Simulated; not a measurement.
# What PBE and CCSD(T) cost for C2H5BS

C2H5BS (SMILES B=CSC) has 9 atoms, and is taken here as neutral and with spin multiplicity 1. A run at the CCSD(T)/def2-TZVPP level (205 basis functions) took 73 s, on 2 threads of an Arm Neoverse V2. Every run below took under five minutes.

Neighbour distances: C–S 1.74 to 1.79 Å, B–C 1.39 Å, C–H 1.09 Å, B–H 1.17 Å. Single points, run with an electronic-structure code. Settings: def2-TZVPP (205 functions). Each run used 2 threads of an Arm Neoverse V2.

| Method | Energy (hartree) | Correlation energy (hartree) | HOMO–LUMO gap (eV) | Wall time | Notes |
| --- | --- | --- | --- | --- | --- |
| PBE-D4 | −501.91495 | – | – | 2.5 s |  |
| r²SCAN-D4 | −502.13895 | – | – | 5.5 s |  |
| B3LYP-D4 | −502.27289 | – | – | 3.3 s |  |
| PBE0-D4 | −501.96308 | – | 3.72 | 3.4 s |  |
| ωB97M-V | −502.15400 | – | – | 10 s |  |
| CCSD(T) | −501.51117 | −0.67883 | – | 73 s | 8 frozen orbitals |

On like hardware and at like settings, r²SCAN-D4 took about 2.2 times as long as PBE-D4, ωB97M-V about 4.0 times and CCSD(T) about 29 times.

The CCSD(T) run was launched with `dft run in.yaml --threads 2 --pin off --events-out ev --progress --plain --max-ram 4352MiB`.

Times are wall-clock times, each measured once on a host shared with other jobs, which makes it rough. The program was a development build of December 2026, and later builds may differ in speed. Unless noted, its times include a search for a lower state from other starts. The results hold for the settings shown, and need not be converged.
